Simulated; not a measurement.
# RbH: results and run times by method

The system is a slab of composition RbH. A run at the HSE06 level (2 atoms, 6×6×1 k mesh) took 45 s, on one NVIDIA H100 GPU and 2 threads of an AMD EPYC 7R13 (Zen 3). Every run below took under five minutes.

Cell: 2 atoms, edges of 4.769, 4.769 and 24.600 Å, angles of 90°, 90° and 120°. Single points with forces, stress and bands on a path, run with an electronic-structure code. Settings: a 6×6×1 k mesh; no spin polarisation.

| Method | Basis | Gap (eV) | Wall time | Hardware | Notes |
| --- | --- | --- | --- | --- | --- |
| PBE | PAW, 420 eV | 2.86 | 3.5 s | 2 threads, AMD EPYC 7R13 (Zen 3) |  |
| r²SCAN | PAW, 500 eV | 3.40 | 7.0 s | 2 threads, AMD EPYC 7R13 (Zen 3) |  |
| HF | PAW, 420 eV | 7.33 | 35 s | 1 × NVIDIA H100 + 2 threads, AMD EPYC 7R13 (Zen 3) |  |
| HSE06 | PAW, 420 eV | 3.61 | 45 s | 1 × NVIDIA H100 + 2 threads, AMD EPYC 7R13 (Zen 3) | also fields on a grid |
| PBE0 | PAW, 420 eV | 4.24 | 46 s | 1 × NVIDIA H100 + 2 threads, AMD EPYC 7R13 (Zen 3) | also fields on a grid |

No ratio to PBE is drawn for r²SCAN, HSE06 or PBE0, since the runs differ in hardware or settings. The gap is 0.75 eV wider with HSE06 than with PBE.

Another structure of this composition, at the start: 2 atoms, edges of 4.742, 4.742 and 24.600 Å, angles of 90°, 90° and 120°. Relaxations of the atoms and part of the cell, run with an electronic-structure code. Further output: fields on a grid. Settings: a 6×6×1 k mesh; no spin polarisation. Each one ran with one NVIDIA H100 GPU and 2 threads of an AMD EPYC 7R13 (Zen 3).

| Method | Basis | Gap (eV) | Wall time |
| --- | --- | --- | --- |
| LDA | PAW, 420 eV | 2.87 | 11 s |
| r²SCAN | PAW, 500 eV | 3.40 | 31 s |

No ratio is drawn from the two times, since the runs differ in settings.

Starting cell: 2 atoms, edges of 4.769, 4.769 and 24.600 Å, angles of 90°, 90° and 120°. Relaxation of the atoms and part of the cell, run with an electronic-structure code. Settings: plane waves to 420 eV with PAW; a 6×6×1 k mesh; no spin polarisation. HSE06 took 1.7 min on one NVIDIA H100 GPU and 2 threads of an AMD EPYC 7R13 (Zen 3). Result: gap 3.60 eV.

The r²SCAN (single point) run was launched with `dft run input.yaml --threads 2 --pin off --max-ram 29491MiB --backend cpu --events-out ev --progress --plain --runs-dir out`.

Each time is the wall time of a single run on a host shared with other jobs, which makes it rough. Other jobs may have used the GPU too. The program was a development build of December 2026, and later builds may differ in speed. Gaps lie between the cell's highest filled and lowest empty level on the k mesh. The results hold for the settings shown, and need not be converged.
